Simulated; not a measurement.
# How long does r²SCAN take for PbSn2Se3?

The system is a crystal of composition PbSn2Se3. A run at the r²SCAN level (12 atoms, 10×10×4 k mesh) needed 5.7 min, on 4 threads of an Intel Xeon 6975P-C (Granite Rapids). Every run below took under ten minutes.

Cell: 12 atoms, space group Cmcm, edges of 6.441, 6.441 and 13.082 Å, angles of 90°, 90° and 140.9°, 28.53 Å³ per atom. Single points with forces and stress, run with an electronic-structure code. Settings: no spin polarisation. Each run used 4 threads of an Intel Xeon 6975P-C (Granite Rapids).

| Method | Basis | k mesh | Gap (eV) | Pressure (GPa) | Largest force (eV/Å) | Wall time | Notes |
| --- | --- | --- | --- | --- | --- | --- | --- |
| PBE | PAW, 420 eV | 4×4×2 | 0.46 | −0.1 | 0.037 | 4.7 s |  |
| r²SCAN | PAW, 500 eV | 10×10×4 | 0.63 | −1.1 | 0.221 | 5.7 min | also bands on a path, DOS and populations |

No ratio is drawn from the two times, since the runs differ in settings.

The r²SCAN run was launched with `dft run input.yaml --threads 4 --pin off --max-ram 8192MiB --backend cpu --events-out ev --progress --plain --runs-dir out`.

Each time is the wall time of a single run on a shared host, where other jobs can slow it. The program was a development build of December 2026, and later builds may differ in speed. Gaps are read on the k mesh, which can miss the band edges. Results belong to these settings; their convergence is not shown here.
